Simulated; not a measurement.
The cost of calculations on PSe3

PSe3 has 4 atoms, and is taken here with a charge of −1 and with spin multiplicity 1. A run at the PBE0-D4/def2-TZVPD level (214 basis functions) needed 3.0 s, on 4 threads of an Intel Xeon 6975P-C (Granite Rapids). Every run below took under ten seconds.

Neighbour distances: Se–Se 2.44 Å, P–Se 2.11 to 2.27 Å. Single points, computed with an electronic-structure code. Settings: def2-TZVPD (214 functions); no search from other starts. Each one ran with 4 threads of an Intel Xeon 6975P-C (Granite Rapids).

Method     Energy (hartree)  HOMO–LUMO gap (eV)  Wall time  Notes
PBE-D4     −7544.95317       1.21                1.5 s      started from an earlier run
r²SCAN-D4  −7546.11337       1.43                2.7 s      started from an earlier run
PBE0-D4    −7545.19760       2.85                3.0 s

No ratio to PBE-D4 is drawn for r²SCAN-D4 or PBE0-D4, because of different settings or a start from an earlier run.

The PBE0-D4 run was launched with:
    dft run in.yaml --threads 4 --pin off --events-out ev --progress --plain --max-ram 8704MiB

Each time is the wall time of a single run on a shared host, where other jobs can slow it. The program was a development build of December 2026, and later builds may differ in speed. The results hold for the settings shown, and need not be converged.
